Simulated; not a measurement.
# How long does CCSD(T) take for CH5LiSi?

CH5LiSi has 8 atoms, and is taken here as neutral and with spin multiplicity 1. A run at the CCSD(T)/def2-TZVPP level (162 basis functions) finished in 36 s, on 2 threads of an AMD EPYC 7571. Every run below took under a minute.

Neighbour distances include: Si–C 2.00 Å, Li–Si 2.31 Å, Li–C 2.20 Å, Si–H 1.58 Å. Single points, computed with an electronic-structure code. Settings: def2-TZVPP (162 functions). Hardware for each run: 2 threads of an AMD EPYC 7571.
- PBE-D4: 5.0 s; energy −337.89801 hartree
- r²SCAN-D4: 9.5 s; energy −338.07075 hartree
- B3LYP-D4: 7.5 s; energy −338.17362 hartree
- PBE0-D4: 6.0 s; energy −337.93903 hartree, HOMO–LUMO gap 4.14 eV
- ωB97M-V: 18 s; energy −338.06688 hartree
- CCSD(T) (6 frozen orbitals): 36 s; energy −337.57375 hartree, correlation energy −0.41955 hartree

At the same numerical settings on the same kind of machine, r²SCAN-D4 took about 1.9 times as long as PBE-D4, ωB97M-V about 3.6 times and CCSD(T) about 7.2 times.

The CCSD(T) run was launched with `dft run in.yaml --threads 2 --pin off --events-out ev --progress --plain --max-ram 4352MiB`.

Each time is the wall time of a single run on a shared host, where other jobs can slow it. The program was a development build of December 2026, and later builds may differ in speed. Unless noted, its times include a search for a lower state from other starts. The results hold for the settings shown, and need not be converged.
